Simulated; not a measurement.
The cost of calculations on CH4ClFGeSi

CH4ClFGeSi (SMILES [F][Ge]1([Cl])[CH2][SiH2]1) has 9 atoms, and is taken here as neutral and with spin multiplicity 1. A run at the CCSD(T)/def2-TZVPP level (250 basis functions) took 6.2 min, on 4 threads of an Arm Neoverse N1.

Neighbour distances include: Ge–Cl 2.13 Å, Ge–Si 2.29 Å, Ge–F 1.73 Å, Ge–C 1.97 Å. Single points, computed with an electronic-structure code. Hardware for each run: 4 threads of an Arm Neoverse N1.

Method     Basis                       Energy (hartree)  Correlation energy (hartree)  HOMO–LUMO gap (eV)  Dipole (D)  Wall time  Notes
LDA        def2-TZVPP (250 functions)  −2960.36456       –                             3.35                –           2.4 s
revPBE-D4  def2-TZVPP (250 functions)  −2966.84887       –                             3.52                –           4.2 s
B97M-V     def2-TZVPP (250 functions)  −2966.56488       –                             4.00                –           18 s
r²SCAN-D4  def2-TZVPP (250 functions)  −2967.05225       –                             3.92                3.07        10 s       also forces
HSE06-D4   def2-TZVPP (250 functions)  −2966.48724       –                             4.67                –           7.5 s
PBE0-D4    def2-TZVPP (250 functions)  −2966.50760       –                             5.43                –           7.5 s
ωB97X-V    def2-TZVPP (250 functions)  −2966.82794       –                             9.69                –           17 s
B2PLYP     def2-TZVPP (250 functions)  −2966.46833       –                             –                   –           12 s       21 frozen orbitals
MP2        def2-QZVPP (463 functions)  −2964.92720       −1.30159                      –                   –           41 s       21 frozen orbitals
RPA@PBE    def2-TZVPP (250 functions)  −2965.03809       −1.56559                      –                   –           11 s       21 frozen orbitals
CCSD(T)    def2-TZVPP (250 functions)  −2964.60835       −1.05281                      –                   –           6.2 min    21 frozen orbitals

On like hardware and at like settings, B2PLYP/def2-TZVPP took about 4.8 times as long as LDA/def2-TZVPP, RPA@PBE/def2-TZVPP about 4.4 times and CCSD(T)/def2-TZVPP about 150 times. No ratio to LDA/def2-TZVPP is drawn for r²SCAN-D4/def2-TZVPP or MP2/def2-QZVPP, since the runs differ in settings.

The CCSD(T)/def2-TZVPP run was launched with:
    dft run in.yaml --threads 4 --pin off --events-out ev --progress --plain --max-ram 10444MiB

Times are wall-clock times, each measured once on a host shared with other jobs, which makes it rough. The times of the program are those of a development build of December 2026. Unless noted, its times include a search for a lower state from other starts. The results hold for the settings shown, and need not be converged.
